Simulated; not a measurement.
K3ReClF6 at 2 levels of theory: results, times and hardware

The system is a periodic cell of composition K3ReClF6. A run at the r²SCAN level (22 atoms, 3×3×4 k mesh) took 5.9 min, on 1 thread of an Arm Neoverse V1. Every run below took under ten minutes.

Cell: 22 atoms, space group P4/mbm, edges of 8.435, 8.435 and 6.092 Å, angles of 90°, 19.70 Å³ per atom. Single points with forces, stress, populations and field gradients, run with an electronic-structure code. Settings: a 3×3×4 k mesh; spin-polarised. Each run used 1 thread of an Arm Neoverse V1.

Method  Basis        Gap (eV)  Pressure (GPa)  Largest force (eV/Å)  Net moment (μB)  Wall time  Notes
PBE     PAW, 420 eV  1.84      −0.6            0.239                 6.00             2.6 min
r²SCAN  PAW, 500 eV  2.70      −2.9            0.546                 6.00             5.9 min    also fields on a grid

No cost ratio is given, since the runs differ in settings.

The r²SCAN run was launched with:
    dft run input.yaml --threads 1 --pin off --max-ram 3072MiB --backend cpu --events-out ev --progress --plain --runs-dir out

Times are wall-clock times, each measured once on a host shared with other jobs, which makes it rough. The program was a development build of December 2026, and later builds may differ in speed. With spin, its times can include a search for a lower state. Gaps are read on the k mesh, which can miss the band edges. Results belong to these settings; their convergence is not shown here.
